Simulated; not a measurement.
# The cost of calculations on C4H7Cl2F

C4H7Cl2F (SMILES CC(C)(F)C(Cl)Cl) has 14 atoms, and is taken here as neutral and with spin multiplicity 1. A run at the CCSD(T)/def2-SVP level (141 basis functions) needed 24 s, on 4 threads of an Arm Neoverse V1.

Neighbour distances: C–Cl 1.77 to 1.78 Å, C–F 1.39 Å, C–C 1.51 to 1.54 Å, C–H 1.10 Å. Single points, computed with an electronic-structure code. Hardware for each run: 4 threads of an Arm Neoverse V1.
- MP2 (def2-TZVPP, 337 functions; 15 frozen orbitals): 9.0 s; energy −1175.43273 hartree, correlation energy −1.32247 hartree
- CCSD(T) (def2-SVP, 141 functions; 15 frozen orbitals): 24 s; energy −1174.61883 hartree, correlation energy −1.12211 hartree

No cost ratio is given, since the runs differ in settings.

Another geometry was used too. Neighbour distances: C–Cl 1.77 to 1.78 Å, C–F 1.39 Å, C–C 1.52 to 1.54 Å, C–H 1.08 to 1.09 Å. Single point, computed with an electronic-structure code. Settings: def2-SVP (141 functions); no search from other starts. r²SCAN-D4 took 2.0 s on 4 threads of an Arm Neoverse V1. Result: energy −1176.21296 hartree.

The CCSD(T)/def2-SVP run was launched with `dft run input.yaml --threads 4 --pin off --max-ram 7830MiB --events-out events.jsonl --progress --plain --runs-dir runs`.

Each time is the wall time of a single run on a shared host, where other jobs can slow it. The times of the program are those of a development build of December 2026. Unless noted, its times include a search for a lower state from other starts. The results hold for the settings shown, and need not be converged.
